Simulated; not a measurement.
# Ge2S4 at 9 levels of theory: results, times and hardware

Ge2S4 has 6 atoms, and is taken here with a charge of −1 and with spin multiplicity 2. A run at the RPA@PBE/def2-TZVPD level (292 basis functions) took 17 s, on 4 threads of an Arm Neoverse V2, building on an earlier run. Every run below took under a minute.

Neighbour distances: Ge–S 2.14 to 2.50 Å, S–S 2.14 Å. Single points, run with an electronic-structure code. Settings: unrestricted; no search from other starts. Hardware for each run: 4 threads of an Arm Neoverse V2.

| Method | Basis | Energy (hartree) | Correlation energy (hartree) | Wall time | Notes |
| --- | --- | --- | --- | --- | --- |
| BLYP-D4 | def2-TZVPD (292 functions) | −5747.21047 | – | 12 s | started from an earlier run |
| PBE-D4 | def2-TZVPD (292 functions) | −5745.78225 | – | 9.5 s | started from an earlier run; also forces |
| r²SCAN-D4 | def2-TZVPD (292 functions) | −5746.93702 | – | 25 s | started from an earlier run |
| HF | STO-3G (72 functions) | −5676.17448 | – | 1.1 s |  |
| PBE0-D4 | def2-TZVPD (292 functions) | −5745.99120 | – | 22 s | started from an earlier run |
| r²SCAN0-D4 | def2-TZVPD (292 functions) | −5746.87030 | – | 32 s | started from an earlier run |
| r²SCANh-D4 | def2-TZVPD (292 functions) | −5746.90926 | – | 34 s | started from an earlier run |
| MP2 | def2-TZVPD (292 functions) | −5742.24683 | −1.16140 | 20 s | 38 frozen orbitals; started from an earlier run |
| RPA@PBE | def2-TZVPD (292 functions) | −5742.80762 | −1.84452 | 17 s | 38 frozen orbitals; started from an earlier run |

No ratio to PBE-D4/def2-TZVPD is drawn for the higher levels, since the runs differ in settings. The highest filled level lies above zero in at least one run, where the extra charge is then held only by the finite basis.

The RPA@PBE/def2-TZVPD run was launched with `dft run in.yaml --threads 4 --pin off --events-out ev --progress --plain --max-ram 4787MiB`.

Each time is the wall time of a single run on a shared host, where other jobs can slow it. The times of the program are those of a development build of December 2026. The results hold for the settings shown, and need not be converged.
